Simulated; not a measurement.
# The cost of calculations on GeNH3Se

GeNH3Se has 6 atoms, and is taken here as neutral and with spin multiplicity 1. A run at the r²SCAN-D4/def2-SVP level (93 basis functions) took 1.6 s, on 2 threads of an Arm Neoverse V1. Every run below took under ten seconds.

Neighbour distances: Ge–Se 2.18 Å, N–H 1.01 to 1.02 Å. No bond of normal length joins GeSe and NH3, which come within 2.50 Å. Single points, computed with an electronic-structure code. Each run used 2 threads of an Arm Neoverse V1.

| Method | Basis | Energy (hartree) | Wall time | Notes |
| --- | --- | --- | --- | --- |
| r²SCAN-D4 | def2-SVP (93 functions) | −4534.52467 | 1.6 s | no search from other starts |
| HF | STO-3G (44 functions) | −4480.77993 | 0.22 s |  |

No ratio is drawn from the two times, since the runs differ in settings.

The r²SCAN-D4/def2-SVP run was launched with `dft run input.yaml --threads 2 --pin off --max-ram 4350MiB --events-out events.jsonl --progress --plain --runs-dir runs`.

Times are wall-clock times, each measured once on a shared host, where other jobs can slow it. The times of the program are those of a development build of December 2026. Unless noted, its times include a search for a lower state from other starts. The results hold for the settings shown, and need not be converged.
